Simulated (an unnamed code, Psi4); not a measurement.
# CH7AlOSi: results and run times by method

CH7AlOSi has 11 atoms, and is taken here with a charge of −1 and with spin multiplicity 2. A run at the MP2/def2-SVPD level (147 basis functions) finished in 4.8 s in Psi4, on 1 thread of an Intel Xeon Platinum 8375C (Ice Lake).

Neighbour distances include: Si–O 1.66 Å, Al–O 1.72 Å, Al–C 1.96 Å, Si–H 1.48 to 1.49 Å. Single point, computed with Psi4 1.11. Settings: def2-SVPD (147 functions); unrestricted; density fitting; density fitting for correlation. MP2 (12 frozen orbitals) took 4.8 s on 1 thread of an Intel Xeon Platinum 8375C (Ice Lake). Result: energy −647.99239 hartree, correlation energy −0.53736 hartree.

The highest filled level lies above zero in at least one run, where the extra charge is then held only by the finite basis.

Another geometry was used too. Neighbour distances include: Si–O 1.62 Å, Al–O 1.69 Å, Al–C 1.94 Å, Si–H 1.49 Å. Single point with forces, run with the unnamed code. Settings: cc-pVDZ (99 functions); unrestricted HF. Result: energy −647.68903 hartree.

The MP2/def2-SVPD run was launched with `python job.py`.

Each time is the wall time of a single run on a host shared with other jobs, which makes it rough. The unnamed code was a development build of December 2026. Results belong to these settings; their convergence is not shown here.
